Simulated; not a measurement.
Ga2SiNH2Cl: results and run times by method

Ga2SiNH2Cl has 7 atoms, and is taken here as neutral and with spin multiplicity 1. A run at the r²SCAN-D4/def2-SVP level (124 basis functions) took 1.6 s, on 2 threads of an Intel Xeon 6975P-C (Granite Rapids). Every run below took under ten seconds.

Neighbour distances include: Ga–Cl 2.36 to 2.41 Å, Ga–Si 2.57 Å, Ga–N 2.24 Å, Si–N 1.67 Å. Single points, run with an electronic-structure code. Each one ran with 2 threads of an Intel Xeon 6975P-C (Granite Rapids).

Method     Basis                     Energy (hartree)  HOMO–LUMO gap (eV)  Wall time  Notes
r²SCAN-D4  def2-SVP (124 functions)  −4654.53834       1.66                1.6 s      no search from other starts
HF         STO-3G (61 functions)     −4596.81248       –                   2.7 s

No ratio is drawn from the two times, since the runs differ in settings.

The r²SCAN-D4/def2-SVP run was launched with:
    dft run input.yaml --threads 2 --pin off --max-ram 4350MiB --events-out events.jsonl --progress --plain --runs-dir runs

Times are wall-clock times, each measured once on a host shared with other jobs, which makes it rough. The times of the program are those of a development build of December 2026. Unless noted, its times include a search for a lower state from other starts. The results hold for the settings shown, and need not be converged.
